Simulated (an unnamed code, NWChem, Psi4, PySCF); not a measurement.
# Timings for NaNH2: PBE and more

NaNH2 (SMILES [NH2][Na]) has 4 atoms, and is taken here as neutral and with spin multiplicity 1.

Neighbour distances: Na–N 2.08 Å, N–H 1.01 Å. Single points, computed with the unnamed code.

| Method | Basis | Energy (hartree) | Correlation energy (hartree) | Wall time | Hardware | Notes |
| --- | --- | --- | --- | --- | --- | --- |
| BLYP | STO-3G (16 functions) | −215.34765 | – | 0.80 s | 1 thread, Arm Neoverse V2 |  |
| PBE | STO-3G (16 functions) | −215.20637 | – | 0.80 s | 1 thread, Arm Neoverse V2 |  |
| r²SCAN | STO-3G (16 functions) | −215.34662 | – | 1.9 s | 1 thread, Arm Neoverse V2 |  |
| HF | STO-3G (16 functions) | −214.68565 | – | 0.06 s | 1 thread, Arm Neoverse V2 |  |
| B3LYP | STO-3G (16 functions) | −215.40660 | – | 0.86 s | 1 thread, Arm Neoverse V2 |  |
| HSE06 | STO-3G (16 functions) | −215.24255 | – | 1.0 s | 1 thread, Arm Neoverse V2 |  |
| ωB97M-V | STO-3G (16 functions) | −215.41357 | – | 13 s | 1 thread, Arm Neoverse V2 |  |
| B2PLYP | STO-3G (16 functions) | −215.20972 | – | 1.0 s | 1 thread, Arm Neoverse V2 | 2 frozen orbitals |
| MP2 | STO-3G (16 functions) | −214.76529 | −0.07964 | 0.08 s | 1 thread, Arm Neoverse V2 | 2 frozen orbitals |
| RPA@PBE | STO-3G (16 functions) | −214.83634 | −0.16365 | 1.1 s | 1 thread, Arm Neoverse V2 | 2 frozen orbitals |
| CCSD(T) | STO-3G (16 functions) | −214.78209 | −0.09644 | 0.10 s | 1 thread, Arm Neoverse V2 | 2 frozen orbitals |
| CCSD(T) | pcseg-1 (34 functions) | −217.60890 | −0.20742 | 1.6 s | 1 thread, Intel Xeon at 2.5 GHz (Skylake/Cascade Lake) | 2 frozen orbitals |
| CCSDT | STO-3G (16 functions) | −214.78216 | −0.09652 | 0.24 s | 1 thread, Arm Neoverse V2 | 2 frozen orbitals |
| CCSDT(Q) | STO-3G (16 functions) | −214.78206 | −0.09641 | 0.28 s | 1 thread, Arm Neoverse V2 | 2 frozen orbitals |
| CCSDTQ | STO-3G (16 functions) | −214.78207 | −0.09642 | 6.6 s | 1 thread, Arm Neoverse V2 | 2 frozen orbitals |
| full CI | STO-3G (16 functions) | −214.78205 | – | 37 s | 1 thread, Arm Neoverse V2 | 2 frozen orbitals |

On like hardware and at like settings, B2PLYP/STO-3G took about 0.56 times as long as r²SCAN/STO-3G, RPA@PBE/STO-3G about 0.62 times and full CI/STO-3G about 20 times. A ratio under one can come from fewer iterations or a quieter host. No ratio to r²SCAN/STO-3G is drawn for some of the others, because of different hardware or settings or a very short run.

The geometry is the same as above. Single point, run with PySCF 2.14.0. Settings: 6-311++G(3df,3pd) (122 functions), G₀W₀@r2SCAN. Result: HOMO–LUMO gap 5.04 eV.

The GW gap is that between quasiparticle levels.

The geometry is the same as above. Single points, run with NWChem 7.3.0.

| Method | Basis | Energy (hartree) | Correlation energy (hartree) | HOMO–LUMO gap (eV) | Dipole (D) | Notes |
| --- | --- | --- | --- | --- | --- | --- |
| PBE | def2-SVP (39 functions) | −217.93336 | – | 0.82 | 5.01 | also forces |
| r²SCAN | def2-SVP (39 functions) | −218.05596 | – | – | 5.56 |  |
| HF | def2-SVP (39 functions) | −217.33087 | – | – | 6.47 | also forces |
| PBE0 | def2-SVP (39 functions) | −217.95000 | – | 2.46 | 5.64 | also forces |
| B2PLYP | STO-3G (16 functions) | −215.20972 | – | – | – | 2 frozen orbitals |
| MP2 | def2-SVP (39 functions) | −217.52508 | −0.19422 | – | – | 2 frozen orbitals; also forces |

With matching settings and hardware, PBE0/def2-SVP took about as long as PBE/def2-SVP. No ratio to PBE/def2-SVP is drawn for r²SCAN/def2-SVP, B2PLYP/STO-3G or MP2/def2-SVP, since the runs differ in hardware or settings.

The geometry is the same as above. Single points, computed with Psi4 1.11.

| Method | Basis | Energy (hartree) | Correlation energy (hartree) | HOMO–LUMO gap (eV) | Dipole (D) | Notes |
| --- | --- | --- | --- | --- | --- | --- |
| HF | STO-3G (16 functions) | −214.68565 | – | 14.05 | 7.26 | also forces |
| PBE0 | def2-TZVP (75 functions) | −218.08233 | – | 2.66 | 6.15 | also forces |
| B2PLYP | STO-3G (16 functions) | −215.20973 | – | – | – | 2 frozen orbitals; density fitting for correlation |
| MP2 | STO-3G (16 functions) | −214.76529 | −0.07964 | – | – | 2 frozen orbitals |

No ratio to HF/STO-3G is drawn for PBE0/def2-TZVP, B2PLYP/STO-3G or MP2/STO-3G, since the runs differ in hardware and settings.

The G₀W₀@r2SCAN/6-311++G(3df,3pd) run was launched with `OMP_NUM_THREADS=1 python job.py`.

Times are wall-clock times, each measured once on a host shared with other jobs, which makes it rough. The unnamed code was a development build of December 2026, and later builds may differ in speed. Unless noted, its times include a search for a lower state from other starts. Results belong to these settings; their convergence is not shown here.
